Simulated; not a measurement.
# How long does r²SCAN take for C4H4BrN3?

C4H4BrN3 (SMILES C=Cc1nnc(Br)[nH]1) has 12 atoms, and is taken here as neutral and with spin multiplicity 1. A run at the r²SCAN-D4/def2-SVP level (150 basis functions) finished in 2.2 s, on 4 threads of an Arm Neoverse V1. Every run below took under ten seconds.

Neighbour distances include: C–Br 1.86 Å, N–N 1.33 Å, C–N 1.30 to 1.37 Å, C–C 1.33 to 1.44 Å. Single points, run with an electronic-structure code. Hardware for each run: 4 threads of an Arm Neoverse V1.
- r²SCAN-D4 (def2-SVP, 150 functions; no search from other starts): 2.2 s; energy −2892.46577 hartree
- HF (STO-3G, 57 functions): 0.26 s; energy −2857.76714 hartree

No ratio is drawn from the two times, since the runs differ in settings.

The r²SCAN-D4/def2-SVP run was launched with `dft run input.yaml --threads 4 --pin off --max-ram 7830MiB --events-out events.jsonl --progress --plain --runs-dir runs`.

Each time is the wall time of a single run on a host shared with other jobs, which makes it rough. The program was a development build of December 2026, and later builds may differ in speed. Unless noted, its times include a search for a lower state from other starts. Results belong to these settings; their convergence is not shown here.
